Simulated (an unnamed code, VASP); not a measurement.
# RbPO3: results and run times by method

The system is a crystal of composition RbPO3. A relaxation of cell and atoms at the r²SCAN+rVV10 level (10 atoms, 4×4×4 k mesh) took 4.5 min in the unnamed code, on 4 threads of an Arm Neoverse V2.

Starting cell: 10 atoms, space group R-3c, edges of 7.329 Å, angles of 49.8°, 21.14 Å³ per atom. Relaxation of cell and atoms, computed with the unnamed code. Settings: plane waves to 500 eV with PAW; a 4×4×4 k mesh; no spin polarisation. r²SCAN+rVV10 took 4.5 min on 4 threads of an Arm Neoverse V2. Result: relaxed volume 17.33 Å³/atom, gap 3.82 eV.

The cell is the same as at the start above. Single point with forces and stress, computed with VASP 6.6.1. Settings: plane waves to 600 eV with PAW (O, P, Rb_sv); a 4×4×4 k mesh; no spin polarisation; PBEsol. Result: gap 3.43 eV, pressure −0.1 GPa, largest force 0.028 eV/Å.

The r²SCAN+rVV10 run was launched with `dft run input.yaml --threads 4 --pin off --max-ram 4608MiB --backend cpu --events-out ev --progress --plain --runs-dir out`.

Each time is the wall time of a single run on a shared host, where other jobs can slow it. The times of the unnamed code are those of a development build of December 2026. Gaps are read on the k mesh, which can miss the band edges. Results belong to these settings; their convergence is not shown here.
